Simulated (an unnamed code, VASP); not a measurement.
# SbH2: results and run times by method

The system is a crystal of composition SbH2. A relaxation of cell and atoms at the r²SCAN level (3 atoms, 8×8×8 k mesh) needed 24 s in the unnamed code, on 1 thread of an Arm Neoverse V1.

Starting cell: 3 atoms, space group Fm-3m, edges of 2.846 Å, angles of 60°, 5.43 Å³ per atom. Relaxation of cell and atoms, computed with the unnamed code. Settings: plane waves to 500 eV with PAW; an 8×8×8 k mesh; no spin polarisation. r²SCAN took 24 s on 1 thread of an Arm Neoverse V1. Result: relaxed volume 12.02 Å³/atom, no gap.

Another cell: 3 atoms, space group Fm-3m, edges of 3.679 Å, angles of 60°, 11.73 Å³ per atom. Single point, run with VASP 6.6.1. Settings: plane waves to 500 eV with PAW (H, Sb); an 8×8×8 k mesh; no spin polarisation; PBEsol. Result: no gap, pressure −0.1 GPa.

A busy host probably lengthened the run of PBEsol.

The r²SCAN run was launched with `dft run input.yaml --threads 1 --pin off --max-ram 2560MiB --backend cpu --events-out ev --progress --plain --runs-dir out`.

Times are wall-clock times, each measured once on a shared host, where other jobs can slow it. The times of the unnamed code are those of a development build of December 2026. The results hold for the settings shown, and need not be converged.
